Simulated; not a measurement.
# Timings for Mg3Zn5O8: PBEsol and HSE06

The system is a periodic cell of composition Mg3Zn5O8. A run at the HSE06 level (64 atoms, 1×1×1 k mesh) took 18 s, on one NVIDIA GB300 GPU and 8 threads of an Arm Neoverse V2. Every run below took under a minute.

Cell: 64 atoms, space group P1, edges of 8.494 Å, angles of 90°, 9.58 Å³ per atom. Single point with forces, populations and analysis of states, computed with an electronic-structure code. Settings: plane waves to 420 eV with PAW; a 1×1×1 k mesh; no spin polarisation. HSE06 took 18 s on one NVIDIA GB300 GPU and 8 threads of an Arm Neoverse V2. Result: gap 3.58 eV, largest force 0.109 eV/Å.

Starting cell: 64 atoms, space group P1, edges of 8.492 Å, angles of 90°, 9.57 Å³ per atom. Relaxation of the atoms and part of the cell, run with an electronic-structure code. Further output: populations. Settings: plane waves to 420 eV with PAW; a 1×1×1 shifted k mesh; no spin polarisation; symmetry off. PBEsol took 7.7 s on one NVIDIA GB300 GPU and 8 threads of an Arm Neoverse V2. Result: relaxed volume 9.58 Å³/atom, gap 3.06 eV.

Each time is the wall time of a single run on a shared host, where other jobs can slow it. Other jobs may have used the GPU too. The times of the program are those of a development build of December 2026. Gaps are read on the k mesh, which can miss the band edges. The 1×1×1 mesh is coarse, and a denser one would cost more. The results hold for the settings shown, and need not be converged.
